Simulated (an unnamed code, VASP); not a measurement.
Y2WO6 at 2 levels of theory: results, times and hardware

The system is a periodic cell of composition Y2WO6. A run at the r²SCAN level (36 atoms, 3×4×2 k mesh) finished in 4.0 min in the unnamed code, on 1 thread of an Arm Neoverse V2.

Cell: 36 atoms, space group P2/c, edges of 7.631, 5.345 and 11.371 Å, angles of 90°, 104.5° and 90°, 12.47 Å³ per atom. Single points with forces, stress, populations and field gradients, run with the unnamed code. Settings: a 3×4×2 k mesh; no spin polarisation. Each run used 1 thread of an Arm Neoverse V2.

Method  Basis        Gap (eV)  Pressure (GPa)  Largest force (eV/Å)  Wall time  Notes
PBE     PAW, 420 eV  3.38      3.1             0.120                 2.1 min
r²SCAN  PAW, 500 eV  3.74      −1.1            0.327                 4.0 min    also fields on a grid

No cost ratio is given, since the runs differ in settings.

The cell is the same as above. Single point with forces, stress and field gradients, computed with VASP 6.6.1. Settings: plane waves to 580 eV with PAW (O, W_sv, Y_sv); a 3×4×2 k mesh; no spin polarisation. r²SCAN result: gap 3.75 eV, pressure 0.1 GPa, largest force 0.025 eV/Å.

The r²SCAN (unnamed code) run was launched with:
    dft run input.yaml --threads 1 --pin off --max-ram 3072MiB --backend cpu --events-out ev --progress --plain --runs-dir out

Each time is the wall time of a single run on a shared host, where other jobs can slow it. The times of the unnamed code are those of a development build of December 2026. Gaps are read on the k mesh, which can miss the band edges. The results hold for the settings shown, and need not be converged.
